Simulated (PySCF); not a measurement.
# How long does PBE0 take for C2H5O?

C2H5O has 8 atoms, and is taken here as neutral and with spin multiplicity 2. A run at the PBE0-D3(BJ)/ma-def2-TZVP level (135 basis functions) took 5.1 s in PySCF, on 1 thread of an Arm Neoverse V1. Every run below took under ten seconds.

Neighbour distances: C–O 1.12 Å, C–C 1.42 Å, C–H 1.11 Å, H–H 0.76 Å. No bond of normal length joins C2H3O and H2, which come within 2.69 Å. Single points, run with PySCF 2.14.0 (with in-house routines). Settings: ma-def2-TZVP (135 functions); unrestricted; density fitting. Each one ran with 1 thread of an Arm Neoverse V1.
- CAM-B3LYP-D3(BJ): 5.2 s; energy −154.29579 hartree, dipole 2.58 D
- PBE0-D3(BJ): 5.1 s; energy −154.18451 hartree, dipole 2.47 D

Each time is the wall time of a single run on a host shared with other jobs, which makes it rough. Results belong to these settings; their convergence is not shown here.
